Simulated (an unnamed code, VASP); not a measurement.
# What PBE and HSE06 cost for Al2SbP

The system is a crystal of composition Al2SbP. A run at the HSE06 level (8 atoms, 4×4×2 k mesh) needed 33 s in the unnamed code, on one NVIDIA H100 GPU and 2 threads of an AMD EPYC 7R13 (Zen 3).

Cell: 8 atoms, space group Cm, edges of 7.929, 7.929 and 7.115 Å, angles of 117.1°, 117.1° and 30°, 24.68 Å³ per atom. Single points with forces, stress and bands on a path, computed with the unnamed code. Settings: no spin polarisation.

| Method | Basis | k mesh | Gap (eV) | Pressure (GPa) | Largest force (eV/Å) | Wall time | Hardware |
| --- | --- | --- | --- | --- | --- | --- | --- |
| PBE | PAW, 420 eV | 6×6×4 | 0.89 | 1.2 | 0.074 | 20 s | 2 threads, AMD EPYC 7R13 (Zen 3) |
| r²SCAN | PAW, 500 eV | 6×6×4 | 1.22 | 0.0 | 0.003 | 27 s | 2 threads, AMD EPYC 7R13 (Zen 3) |
| HSE06 | PAW, 420 eV | 4×4×2 | 1.53 | −0.2 | 0.032 | 33 s | 1 × NVIDIA H100 + 2 threads, AMD EPYC 7R13 (Zen 3) |
| PBE0 | PAW, 420 eV | 4×4×2 | 2.19 | −0.3 | 0.032 | 37 s | 1 × NVIDIA H100 + 2 threads, AMD EPYC 7R13 (Zen 3) |

No ratio to PBE is drawn for r²SCAN, HSE06 or PBE0, since the runs differ in hardware or settings.

The cell is the same as above. Single points with forces and stress, computed with VASP 6.6.1. Settings: no spin polarisation.

| Method | Basis | k mesh | Gap (eV) | Pressure (GPa) | Largest force (eV/Å) | Hardware | Notes |
| --- | --- | --- | --- | --- | --- | --- | --- |
| PBE | PAW (Al, P, Sb), 500 eV | 6×6×4 | 0.88 | 1.4 | 0.114 | 1 MPI rank, AMD EPYC (Zen 5) | also fields on a grid |
| r²SCAN | PAW (Al, P, Sb), 550 eV | 6×6×4 | 1.21 | 0.0 | 0.053 | 1 MPI rank, Intel Xeon (Emerald Rapids) | also fields on a grid |
| PBE0 | PAW (Al, P, Sb), 400 eV | 4×4×2 | 2.23 | −0.7 | 0.070 | 1 MPI rank, Intel Xeon (Emerald Rapids) |  |

Starting cell: 8 atoms, space group Cm, edges of 7.975, 7.975 and 7.161 Å, angles of 117.1°, 117.1° and 30.1°, 25.13 Å³ per atom. Relaxation of cell and atoms, run with the unnamed code. Settings: plane waves to 500 eV with PAW; a 6×6×4 k mesh; no spin polarisation. r²SCAN took 93 s on 2 threads of an AMD EPYC 7R13 (Zen 3). Result: relaxed volume 24.68 Å³/atom, gap 1.22 eV.

The r²SCAN (unnamed code, relaxation) run was launched with `dft run input.yaml --threads 2 --pin off --max-ram 20275MiB --backend cpu --events-out ev --progress --plain --runs-dir out`.

Times are wall-clock times, each measured once on a shared host, where other jobs can slow it. Other jobs may have used the GPU too. The unnamed code was a development build of December 2026, and later builds may differ in speed. Gaps are read on the k mesh, which can miss the band edges. The results hold for the settings shown, and need not be converged.
